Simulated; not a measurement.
# What r²SCAN and CCSD(T) cost for C3H4FNa

C3H4FNa has 9 atoms, and is taken here as neutral and with spin multiplicity 1. A run at the CCSD(T)/def2-SVP level (91 basis functions) needed 12 s, on 1 thread of an Intel Xeon Platinum 8259CL (Cascade Lake). Every run below took under a minute.

Neighbour distances include: Na–F 2.17 Å, Na–C 2.29 to 2.64 Å, C–F 1.50 Å, C–C 1.32 to 1.49 Å. Single points, computed with an electronic-structure code. Hardware for each run: 1 thread of an Intel Xeon Platinum 8259CL (Cascade Lake).

| Method | Basis | Energy (hartree) | Correlation energy (hartree) | HOMO–LUMO gap (eV) | Dipole (D) | Wall time | Notes |
| --- | --- | --- | --- | --- | --- | --- | --- |
| PBE0 | def2-TZVPD (222 functions) | −378.56980 | – | 4.52 | 4.63 | 14 s | also forces |
| MP2 | def2-TZVPP (212 functions) | −378.18878 | −0.92315 | – | – | 8.1 s | 5 frozen orbitals |
| CCSD(T) | def2-SVP (91 functions) | −377.61057 | −0.65585 | – | – | 12 s | 5 frozen orbitals |

No ratio to PBE0/def2-TZVPD is drawn for MP2/def2-TZVPP or CCSD(T)/def2-SVP, since the runs differ in settings.

Another geometry was used too. Neighbour distances include: Na–F 2.08 Å, Na–C 2.23 to 2.55 Å, C–F 1.46 Å, C–C 1.31 to 1.50 Å. Single point, run with an electronic-structure code. Settings: def2-SVP (91 functions); no search from other starts. r²SCAN-D4 took 2.3 s on 1 thread of an Intel Xeon Platinum 8259CL (Cascade Lake). Result: energy −378.45260 hartree.

The CCSD(T)/def2-SVP run was launched with `dft run input.yaml --threads 1 --pin off --max-ram 2610MiB --events-out events.jsonl --progress --plain --runs-dir runs`.

Times are wall-clock times, each measured once on a shared host, where other jobs can slow it. The times of the program are those of a development build of December 2026. Unless noted, its times include a search for a lower state from other starts. The results hold for the settings shown, and need not be converged.
